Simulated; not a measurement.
# What HF and r²SCAN cost for C7H13

C7H13 (SMILES C=C[C+](C)CCC) has 20 atoms, and is taken here with a charge of +1 and with spin multiplicity 1. A run at the r²SCAN-D4/def2-SVP level (163 basis functions) took 2.8 s, on 4 threads of an Arm Neoverse V2. Every run below took under ten seconds.

Neighbour distances: C–C 1.35 to 1.57 Å, C–H 1.08 to 1.10 Å. Single points, run with an electronic-structure code. Each one ran with 4 threads of an Arm Neoverse V2.
- r²SCAN-D4 (def2-SVP, 163 functions; no search from other starts): 2.8 s; energy −273.89260 hartree
- HF (STO-3G, 48 functions): 0.26 s; energy −269.17297 hartree

No ratio is drawn from the two times, since the runs differ in settings.

The r²SCAN-D4/def2-SVP run was launched with `dft run input.yaml --threads 4 --pin off --max-ram 7830MiB --events-out events.jsonl --progress --plain --runs-dir runs`.

Each time is the wall time of a single run on a shared host, where other jobs can slow it. The times of the program are those of a development build of December 2026. Unless noted, its times include a search for a lower state from other starts. Results belong to these settings; their convergence is not shown here.
